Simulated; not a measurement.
# Timings for MgAl2Ge2: PBE and r²SCAN

The system is a crystal of composition MgAl2Ge2. A relaxation of cell and atoms at the r²SCAN level (5 atoms, 12×12×6 k mesh) finished in 1.9 min, on 1 thread of an Arm Neoverse V1. Every run below took under five minutes.

Starting cell: 5 atoms, space group P-3m1, edges of 4.094, 4.094 and 6.754 Å, angles of 90°, 90° and 120°, 19.60 Å³ per atom. Relaxations of cell and atoms, run with an electronic-structure code. Settings: a 12×12×6 k mesh; no spin polarisation. Each one ran with 1 thread of an Arm Neoverse V1.

| Method | Basis | Relaxed volume (Å³/atom) | Gap (eV) | Wall time |
| --- | --- | --- | --- | --- |
| PBE | PAW, 420 eV | 20.15 | none | 75 s |
| r²SCAN | PAW, 500 eV | 19.65 | none | 1.9 min |

No cost ratio is given, since the runs differ in settings.

The r²SCAN run was launched with `dft run input.yaml --threads 1 --pin off --max-ram 2560MiB --backend cpu --events-out ev --progress --plain --runs-dir out`.

Times are wall-clock times, each measured once on a shared host, where other jobs can slow it. The times of the program are those of a development build of December 2026. Results belong to these settings; their convergence is not shown here.
